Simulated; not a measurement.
# La3Tl: results and run times by method

The system is a crystal of composition La3Tl. A run at the r²SCAN level (8 atoms, 6×6×6 k mesh) needed 88 s, on 1 thread of an Intel Xeon at 2.7 GHz. Every run below took under five minutes.

Starting cell: 8 atoms, space group P6_3/mmc, edges of 5.703, 5.703 and 10.154 Å, angles of 90°, 90° and 120°, 35.76 Å³ per atom. Relaxation of cell and atoms, computed with an electronic-structure code. Settings: plane waves to 420 eV with PAW; a 6×6×4 k mesh; no spin polarisation. PBE took 4.0 min on 1 thread of an Intel Xeon at 2.7 GHz. Result: relaxed volume 34.57 Å³/atom, no gap.

Another cell: 8 atoms, space group P6_3/mmc, edges of 7.314, 7.314 and 5.705 Å, angles of 90°, 90° and 120°, 33.03 Å³ per atom. Single point with forces and stress, run with an electronic-structure code. Settings: plane waves to 500 eV with PAW; a 6×6×6 k mesh; no spin polarisation. r²SCAN took 88 s on 1 thread of an Intel Xeon at 2.7 GHz. Result: no gap, pressure −0.4 GPa, largest force 0.120 eV/Å.

The r²SCAN run was launched with `dft run input.yaml --threads 1 --pin off --max-ram 2560MiB --backend cpu --events-out ev --progress --plain --runs-dir out`.

Each time is the wall time of a single run on a host shared with other jobs, which makes it rough. The times of the program are those of a development build of December 2026. Results belong to these settings; their convergence is not shown here.
